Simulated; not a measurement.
# What PBE and MP2 cost for CBrClF2

CBrClF2 has 5 atoms, and is taken here with a charge of +1 and with spin multiplicity 2. A run at the MP2/def2-QZVPP level (313 basis functions) needed 2.0 min, on 4 threads of an Arm Neoverse V2. Every run below took under five minutes.

Neighbour distances: C–Br 1.94 Å, C–Cl 1.75 Å, C–F 1.33 Å. Single points, run with an electronic-structure code. Settings: unrestricted. Each one ran with 4 threads of an Arm Neoverse V2.

| Method | Basis | Energy (hartree) | Correlation energy (hartree) | Wall time | Notes |
| --- | --- | --- | --- | --- | --- |
| PBE-D4 | def2-TZVPP | −3271.06217 | – | 13 s |  |
| r²SCAN-D4 | def2-TZVPP | −3271.70453 | – | 33 s |  |
| B3LYP-D4 | def2-TZVPP | −3271.88824 | – | 8.0 s |  |
| PBE0-D4 | def2-TZVPP | −3271.16650 | – | 12 s |  |
| ωB97M-V | def2-TZVPP | −3271.61693 | – | 40 s |  |
| B2PLYP | def2-TZVPP | −3271.18830 | – | 19 s | 17 frozen orbitals |
| MP2 | def2-QZVPP (313 functions) | −3269.91410 | −1.47953 | 2.0 min | 17 frozen orbitals |
| CCSD(T) | def2-TZVPP | −3269.51681 | −1.15523 | 2.3 min | 17 frozen orbitals |

No ratio to PBE-D4/def2-TZVPP is drawn for the higher levels, because of different settings or searches for a lower state.

The MP2/def2-QZVPP run was launched with `dft run input.yaml --threads 4 --pin off --max-ram 10240MiB --backend cpu --events-out ev --progress --plain --runs-dir out`.

Times are wall-clock times, each measured once on a host shared with other jobs, which makes it rough. The program was a development build of December 2026, and later builds may differ in speed. Unless noted, its times include a search for a lower state from other starts. The results hold for the settings shown, and need not be converged.
